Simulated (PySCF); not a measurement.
# The cost of calculations on C11H13NO4S

C11H13NO4S (SMILES CN(C)S(=O)(=O)c1ccc(C=CC(=O)O)cc1) has 30 atoms, and is taken here as neutral and with spin multiplicity 1. An NMR calculation at the B3LYP/pcSseg-1 level (361 basis functions) took 9.7 min in PySCF, on 1 thread of an AMD EPYC 9R14 (Zen 4).

Neighbour distances include: S–O 1.43 Å, N–S 1.67 Å, C–S 1.79 Å, C–O 1.21 to 1.34 Å. NMR calculations, computed with PySCF 2.14.0 (with in-house routines). Settings: pcSseg-1 (361 functions); density fitting. Each run used 1 thread of an AMD EPYC 9R14 (Zen 4).
- PBE: 12 min; mean C shielding 61.9 ppm, mean H shielding 26.45 ppm, HOMO–LUMO gap 2.91 eV
- B3LYP: 9.7 min; mean C shielding 58.7 ppm, mean H shielding 26.63 ppm, HOMO–LUMO gap 4.44 eV
- PBE0: 4.7 min; mean C shielding 64.4 ppm, mean H shielding 26.46 ppm, HOMO–LUMO gap 4.80 eV

No ratio to PBE is drawn for B3LYP or PBE0, because of possibly different loads on the hosts. A busy host probably lengthened the runs of PBE, B3LYP and PBE0.

Times are wall-clock times, each measured once on a host shared with other jobs, which makes it rough. Results belong to these settings; their convergence is not shown here.
